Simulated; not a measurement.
# GaSi2H4Cl at 2 levels of theory: results, times and hardware

GaSi2H4Cl (SMILES [SiH][Ga]([SiH3])[Cl]) has 8 atoms, and is taken here as neutral and with spin multiplicity 1. A run at the r²SCAN-D4/def2-SVP level (106 basis functions) took 1.0 s, on 2 threads of an Intel Xeon 6975P-C (Granite Rapids).

Neighbour distances: Ga–Cl 2.18 Å, Ga–Si 2.44 to 2.49 Å, Si–H 1.48 to 1.53 Å. Single points, run with an electronic-structure code. Each one ran with 2 threads of an Intel Xeon 6975P-C (Granite Rapids).

| Method | Basis | Energy (hartree) | HOMO–LUMO gap (eV) | Wall time | Notes |
| --- | --- | --- | --- | --- | --- |
| r²SCAN-D4 | def2-SVP (106 functions) | −2965.77323 | 1.84 | 1.0 s | no search from other starts |
| HF | STO-3G (49 functions) | −2929.00576 | – | 0.42 s |  |

No ratio is drawn from the two times, since the runs differ in settings.

The r²SCAN-D4/def2-SVP run was launched with `dft run input.yaml --threads 2 --pin off --max-ram 4350MiB --events-out events.jsonl --progress --plain --runs-dir runs`.

Times are wall-clock times, each measured once on a host shared with other jobs, which makes it rough. The program was a development build of December 2026, and later builds may differ in speed. Unless noted, its times include a search for a lower state from other starts. Results belong to these settings; their convergence is not shown here.
